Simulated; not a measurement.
# InSiNH2: results and run times by method

InSiNH2 (SMILES [SiH2]=[N][In]) has 5 atoms, and is taken here as neutral and with spin multiplicity 1. A run at the CCSD(T)/def2-TZVPP level (151 basis functions) took 10 s, on 2 threads of an Intel Xeon 6975P-C (Granite Rapids).

Neighbour distances: In–N 2.09 Å, Si–N 1.60 Å, Si–H 1.47 Å. Single points, computed with an electronic-structure code. Each run used 2 threads of an Intel Xeon 6975P-C (Granite Rapids).

| Method | Basis | Energy (hartree) | HOMO–LUMO gap (eV) | Wall time | Notes |
| --- | --- | --- | --- | --- | --- |
| r²SCAN-D4 | def2-SVP (68 functions) | −535.44011 | 3.11 | 0.50 s | no search from other starts; core potential |
| HF | STO-3G (43 functions) | −6023.27035 | – | 0.20 s |  |

No cost ratio is given, since the runs differ in settings.

Another geometry was used too. Neighbour distances: In–N 2.06 Å, Si–N 1.58 Å, Si–H 1.49 Å. Single point, run with an electronic-structure code. Settings: def2-TZVPP (151 functions); core potential. CCSD(T) (10 frozen orbitals) took 10 s on 2 threads of an Intel Xeon 6975P-C (Granite Rapids). Result: energy −534.40453 hartree, correlation energy −0.62461 hartree.

The CCSD(T)/def2-TZVPP run was launched with `dft run input.yaml --threads 2 --pin off --max-ram 4350MiB --events-out events.jsonl --progress --plain --runs-dir runs`.

Each time is the wall time of a single run on a shared host, where other jobs can slow it. The times of the program are those of a development build of December 2026. Unless noted, its times include a search for a lower state from other starts. Results belong to these settings; their convergence is not shown here.
